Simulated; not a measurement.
# Si16C15P: results and run times by method

The system is a supercell of composition Si16C15P. A run at the HSE06 level (32 atoms, 1×1×1 shifted k mesh) needed 72 s, on one NVIDIA H100 GPU and 2 threads of an AMD EPYC 7R13 (Zen 3), building on an earlier run.

Cell: 32 atoms, edges of 6.188, 6.188 and 10.129 Å, angles of 90°, 90° and 120°, 10.50 Å³ per atom. Single points with forces, computed with an electronic-structure code. Settings: a 1×1×1 shifted k mesh; spin-polarised; total moment held. Hardware for each run: one NVIDIA H100 GPU and 2 threads of an AMD EPYC 7R13 (Zen 3).
- PBE (plane waves to 550 eV with PAW): 33 s; gap 0.66 eV, largest force 0.023 eV/Å, net moment 1.00 μB
- r²SCAN (plane waves to 500 eV with PAW): 29 s; gap 1.18 eV, largest force 0.075 eV/Å, net moment 1.00 μB
- HSE06 (plane waves to 420 eV with PAW; started from an earlier run; also populations, field gradients and analysis of states): 72 s; largest force 0.065 eV/Å

No ratio to PBE is drawn for r²SCAN or HSE06, since the runs differ in settings. At one k point in this cell, the results of HSE06 may be off. A busy host probably lengthened the run of r²SCAN.

Each time is the wall time of a single run on a host shared with other jobs, which makes it rough. Other jobs may have used the GPU too. The times of the program are those of a development build of December 2026. With spin, its times can include a search for a lower state. Gaps lie between the cell's highest filled and lowest empty level on the k mesh. The 1×1×1 mesh is coarse, and a denser one would cost more. The results hold for the settings shown, and need not be converged.
